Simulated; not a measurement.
The cost of calculations on ZnN2H3SF

ZnN2H3SF (SMILES N[N+](=S)[ZnH-][F]) has 8 atoms, and is taken here as neutral and with spin multiplicity 1. A run at the r²SCAN-D4/def2-SVP level (106 basis functions) took 2.4 s, on 2 threads of an Arm Neoverse V1.

Neighbour distances include: Zn–F 1.73 Å, Zn–N 2.17 Å, N–S 1.58 Å, N–N 1.30 Å. Single points, run with an electronic-structure code. Hardware for each run: 2 threads of an Arm Neoverse V1.

Method     Basis                     Energy (hartree)  Wall time  Notes
r²SCAN-D4  def2-SVP (106 functions)  −2388.03007       2.4 s      no search from other starts
HF         STO-3G (45 functions)     −2357.51234       2.6 s

No cost ratio is given, since the runs differ in settings.

The r²SCAN-D4/def2-SVP run was launched with:
    dft run input.yaml --threads 2 --pin off --max-ram 4350MiB --events-out events.jsonl --progress --plain --runs-dir runs

Each time is the wall time of a single run on a host shared with other jobs, which makes it rough. The program was a development build of December 2026, and later builds may differ in speed. Unless noted, its times include a search for a lower state from other starts. Results belong to these settings; their convergence is not shown here.
